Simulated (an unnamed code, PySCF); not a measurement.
# C5H8Cl at 5 levels of theory: results, times and hardware

C5H8Cl (SMILES C=C[C+](C)CCl) has 14 atoms, and is taken here with a charge of +1 and with spin multiplicity 1. A run at the CCSD(T)/def2-SVP level (128 basis functions) took 25 s in the unnamed code, on 2 threads of an Intel Xeon at 2.7 GHz.

Neighbour distances: C–Cl 1.79 Å, C–C 1.36 to 1.49 Å, C–H 1.09 to 1.11 Å. NMR calculations, run with PySCF 2.14.0 (with in-house routines). Settings: pcSseg-1 (149 functions); density fitting. Each one ran with 1 thread of an Arm Neoverse V2.

| Method | Mean C shielding (ppm) | Mean H shielding (ppm) | HOMO–LUMO gap (eV) |
| --- | --- | --- | --- |
| revPBE | 51.4 | 25.73 | 2.43 |
| CAM-B3LYP | 45.1 | 25.66 | 6.88 |

Another geometry was used too. Neighbour distances: C–Cl 1.81 Å, C–C 1.36 to 1.49 Å, C–H 1.09 to 1.11 Å. Single points, computed with the unnamed code. Hardware for each run: 2 threads of an Intel Xeon at 2.7 GHz.

| Method | Basis | Energy (hartree) | Correlation energy (hartree) | Wall time | Notes |
| --- | --- | --- | --- | --- | --- |
| MP2 | def2-TZVPP (309 functions) | −654.27240 | −0.98699 | 16 s | 10 frozen orbitals |
| CCSD(T) | def2-SVP (128 functions) | −653.80220 | −0.89083 | 25 s | 10 frozen orbitals |

No ratio is drawn from the two times, since the runs differ in settings.

Another geometry was used too. Neighbour distances: C–Cl 1.82 Å, C–C 1.34 to 1.47 Å, C–H 1.08 to 1.10 Å. Single point, computed with the unnamed code. Settings: def2-SVP (128 functions); no search from other starts. r²SCAN-D4 took 3.0 s on 2 threads of an Intel Xeon at 2.7 GHz. Result: energy −654.78038 hartree.

The CCSD(T)/def2-SVP run was launched with `dft run input.yaml --threads 2 --pin off --max-ram 4350MiB --events-out events.jsonl --progress --plain --runs-dir runs`.

Each time is the wall time of a single run on a host shared with other jobs, which makes it rough. The unnamed code was a development build of December 2026, and later builds may differ in speed. Unless noted, its times include a search for a lower state from other starts. Results belong to these settings; their convergence is not shown here.
